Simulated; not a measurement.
# The cost of calculations on In9As10H28

In9As10H28 has 47 atoms, and is taken here with a charge of +2 and with spin multiplicity 2. A run at the PBE0-D4/def2-TZVP level (1098 basis functions) finished in 54 s, on one NVIDIA H100 GPU and 11 threads of an AMD EPYC 7R13 (Zen 3).

Neighbour distances: In–As 2.61 to 2.78 Å, In–H 1.72 to 1.76 Å, As–H 1.53 Å. Single points, computed with an electronic-structure code. Settings: def2-TZVP (1098 functions); unrestricted; no search from other starts; density fitting; core potential. Hardware for each run: one NVIDIA H100 GPU and 11 threads of an AMD EPYC 7R13 (Zen 3).

| Method | Energy (hartree) | Wall time | Notes |
| --- | --- | --- | --- |
| PBE-D4 | −24083.30593 | 18 s | started from an earlier run |
| PBE0-D4 | −24083.96660 | 54 s |  |
| r²SCAN0-D4 | −24086.76263 | 55 s | started from an earlier run |

No ratio to PBE-D4 is drawn for PBE0-D4 or r²SCAN0-D4, because of different settings or a start from an earlier run.

The PBE0-D4 run was launched with `dft run in.yaml --threads 11 --pin off --events-out ev --progress --plain --max-ram 166912MiB --backend cuda --devices 0, --max-vram 75GiB`.

Each time is the wall time of a single run on a host shared with other jobs, which makes it rough. The program was a development build of December 2026, and later builds may differ in speed. Results belong to these settings; their convergence is not shown here.
